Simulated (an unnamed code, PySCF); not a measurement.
# What PBE and CCSD(T) cost for Cu3H3

Cu3H3 has 6 atoms, and is taken here as neutral and with spin multiplicity 1. A run at the CCSD(T)/def2-TZVP level (153 basis functions) needed 45 s in the unnamed code, on 4 threads of an Intel Xeon at 2.5 GHz, building on an earlier run.

Neighbour distances: Cu–Cu 2.32 Å, Cu–H 1.68 Å. Single points, run with the unnamed code. Settings: def2-TZVP (153 functions); no search from other starts; started from an earlier run. Each one ran with 4 threads of an Intel Xeon at 2.5 GHz.

| Method | Energy (hartree) | Correlation energy (hartree) | HOMO–LUMO gap (eV) | Wall time | Notes |
| --- | --- | --- | --- | --- | --- |
| BLYP-D4 | −4923.71369 | – | 3.14 | 3.9 s |  |
| PBE-D4 | −4922.69311 | – | 3.18 | 3.5 s |  |
| r²SCAN-D4 | −4923.38359 | – | 3.55 | 9.0 s | also forces |
| HF | −4918.53286 | – | 11.49 | 6.5 s |  |
| BHLYP-D4 | −4923.21492 | – | 7.71 | 8.6 s |  |
| LC-ωPBE | −4922.79287 | – | 10.08 | 4.8 s |  |
| PBE0-D4 | −4922.67563 | – | 5.55 | 9.0 s |  |
| B2PLYP | −4922.49727 | – | – | 9.5 s | 27 frozen orbitals |
| RPA@PBE | −4920.10186 | −1.71271 | – | 10 s | 27 frozen orbitals |
| CCSD(T) | −4919.78735 | −1.25450 | – | 45 s | 27 frozen orbitals |

No ratio to PBE-D4 is drawn for the higher levels, because of different settings or a start from an earlier run.

Another geometry was used too. Neighbour distances: Cu–Cu 2.36 Å, Cu–H 1.72 Å. Single point, computed with PySCF 2.14.0. Settings: def2-TZVP (153 functions), MP2 (15 frozen orbitals). Result: energy −4920.69989 hartree, correlation energy −2.16232 hartree.

The CCSD(T) run was launched with `dft run in.yaml --threads 4 --pin off --events-out ev --progress --plain --max-ram 3916MiB`.

Each time is the wall time of a single run on a host shared with other jobs, which makes it rough. The unnamed code was a development build of December 2026, and later builds may differ in speed. The results hold for the settings shown, and need not be converged.
